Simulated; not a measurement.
# CH4CaSn: results and run times by method

CH4CaSn (SMILES [CH2]1[CaH-][SnH+]1) has 7 atoms, and is taken here as neutral and with spin multiplicity 1. A run at the r²SCAN-D4/def2-SVP level (84 basis functions) took 3.6 s, on 1 thread of an Arm Neoverse V1.

Neighbour distances include: Ca–Sn 2.95 Å, Sn–C 2.09 Å, Ca–C 2.43 Å, Sn–H 1.77 Å. Single points, computed with an electronic-structure code. Each one ran with 1 thread of an Arm Neoverse V1.

| Method | Basis | Energy (hartree) | Wall time | Notes |
| --- | --- | --- | --- | --- |
| r²SCAN-D4 | def2-SVP (84 functions) | −932.21246 | 3.6 s | no search from other starts; core potential |
| HF | STO-3G (49 functions) | −6672.83412 | 0.66 s |  |

No cost ratio is given, since the runs differ in settings.

The r²SCAN-D4/def2-SVP run was launched with `dft run input.yaml --threads 1 --pin off --max-ram 2610MiB --events-out events.jsonl --progress --plain --runs-dir runs`.

Each time is the wall time of a single run on a host shared with other jobs, which makes it rough. The times of the program are those of a development build of December 2026. Unless noted, its times include a search for a lower state from other starts. Results belong to these settings; their convergence is not shown here.
